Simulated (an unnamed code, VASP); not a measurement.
How long does G₀W₀@PBE take for KH?

The system is a crystal of composition KH. A run at the G₀W₀@PBE level (2 atoms, 6×6×6 k mesh) needed 16 s in the unnamed code, on one NVIDIA H100 GPU and 2 threads of an AMD EPYC 7R13 (Zen 3).

Cell: 2 atoms, space group Pm-3m, edges of 3.364 Å, angles of 90°, 19.04 Å³ per atom. Single points, computed with the unnamed code. Settings: no spin polarisation.

Method      Basis                               k mesh  Gap (eV)  Pressure (GPa)  Correlation energy (eV/atom)  Wall time  Hardware                                                 Notes
PBE         PAW, 420 eV                         8×8×8   2.25      0.7             –                             1.6 s      2 threads, Intel Xeon at 2.5 GHz (Skylake/Cascade Lake)  also forces, stress and bands on a path
r²SCAN      PAW, 500 eV                         6×6×6   2.81      0.0             –                             1.5 s      4 threads, Arm Neoverse N1                               also forces, stress and fields on a grid
HSE06       PAW, 420 eV                         6×6×6   3.19      0.4             –                             50 s       2 threads, Intel Xeon at 2.5 GHz (Skylake/Cascade Lake)  also forces, stress, bands on a path and fields on a grid
PBE0        PAW, 420 eV                         6×6×6   3.89      0.4             –                             51 s       2 threads, Intel Xeon at 2.5 GHz (Skylake/Cascade Lake)  also forces, stress, bands on a path and fields on a grid
RPA@PBE     norm-conserving potentials, 980 eV  4×4×4   –         –               −7.874                        27 s       1 × NVIDIA H100 + 2 threads, AMD EPYC 7R13 (Zen 3)       response to 239 eV, extrapolated
G₀W₀@HSE06  PAW, 420 eV                         6×6×6   5.02      –               –                             18 s       1 × NVIDIA H100 + 2 threads, AMD EPYC 7R13 (Zen 3)       208 empty bands; screening to 180 eV; contour deformation
G₀W₀@PBE    PAW, 420 eV                         6×6×6   4.46      –               –                             16 s       1 × NVIDIA H100 + 2 threads, AMD EPYC 7R13 (Zen 3)       405 empty bands; screening to 260 eV; contour deformation
G₀W₀@PBE0   PAW, 420 eV                         6×6×6   5.26      –               –                             69 s       1 × NVIDIA H100 + 2 threads, AMD EPYC 7R13 (Zen 3)       208 empty bands; screening to 180 eV; contour deformation

No ratio to PBE is drawn for the higher levels, since the runs differ in hardware or settings. The 5.02 eV of G₀W₀@HSE06 is a quasiparticle gap; its starting point has 3.20 eV.

The cell is the same as above. Single points, run with VASP 6.6.1. Settings: plane waves to 520 eV with PAW (H, K_sv); no spin polarisation. Each run used 1 MPI rank on an Intel Xeon Platinum 8375C (Ice Lake).

Method  k mesh  Gap (eV)  Pressure (GPa)  Notes
PBEsol  6×6×6   2.01      −0.4
r²SCAN  6×6×6   2.81      0.0
HSE06   4×4×4   3.20      0.4             also fields on a grid

From PBEsol to r²SCAN the gap goes from 2.01 to 2.81 eV.

The starting cell is the same as above. Relaxation of cell and atoms, computed with the unnamed code. Settings: plane waves to 420 eV with PAW; a 6×6×6 k mesh; no spin polarisation. HSE06 took 82 s on 2 threads of an Intel Xeon at 2.5 GHz (Skylake/Cascade Lake). Result: relaxed volume 19.49 Å³/atom, gap 3.16 eV.

Starting cell: 2 atoms, space group Pm-3m, edges of 3.410 Å, angles of 90°, 19.83 Å³ per atom. Relaxations of cell and atoms, run with the unnamed code. Settings: a 6×6×6 k mesh; no spin polarisation. Hardware for each run: 2 threads of an Intel Xeon at 2.5 GHz (Skylake/Cascade Lake).

Method  Basis        Relaxed volume (Å³/atom)  Gap (eV)  Wall time  Notes
PBEsol  PAW, 420 eV  18.57                     2.04      3.4 s
r²SCAN  PAW, 500 eV  19.04                     2.81      6.3 s      also fields on a grid

No cost ratio is given, since the runs differ in settings.

The r²SCAN (unnamed code, relaxation) run was launched with:
    dft run input.yaml --threads 2 --pin off --max-ram 2211MiB --backend cpu --events-out ev --progress --plain --runs-dir out

Times are wall-clock times, each measured once on a shared host, where other jobs can slow it. Other jobs may have used the GPU too. The times of the unnamed code are those of a development build of December 2026. Gaps are read on the k mesh, which can miss the band edges. The results hold for the settings shown, and need not be converged.
